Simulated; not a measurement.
The cost of calculations on C2HBO

C2HBO has 5 atoms, and is taken here as neutral and with spin multiplicity 1. A run at the CCSD(T)/def2-TZVPP level (138 basis functions) needed 12 s, on 2 threads of an Arm Neoverse V2. Every run below took under a minute.

Neighbour distances: B–O 1.20 Å, C–C 1.20 Å, B–C 1.48 Å, C–H 1.07 Å. Single points, run with an electronic-structure code. Settings: def2-TZVPP (138 functions). Each run used 2 threads of an Arm Neoverse V2.

Method     Energy (hartree)  Correlation energy (hartree)  HOMO–LUMO gap (eV)  Wall time  Notes
PBE-D4     −176.72853        –                             –                   0.85 s
r²SCAN-D4  −176.84130        –                             –                   1.9 s
B3LYP-D4   −176.95596        –                             –                   1.2 s
PBE0-D4    −176.72781        –                             7.80                1.1 s
ωB97M-V    −176.88875        –                             –                   3.4 s
CCSD(T)    −176.57791        −0.65072                      –                   12 s       4 frozen orbitals

On like hardware and at like settings, ωB97M-V took about 1.8 times as long as r²SCAN-D4, and CCSD(T) about 6.5 times.

The CCSD(T) run was launched with:
    dft run in.yaml --threads 2 --pin off --events-out ev --progress --plain --max-ram 4352MiB

Times are wall-clock times, each measured once on a shared host, where other jobs can slow it. The program was a development build of December 2026, and later builds may differ in speed. Unless noted, its times include a search for a lower state from other starts. The results hold for the settings shown, and need not be converged.
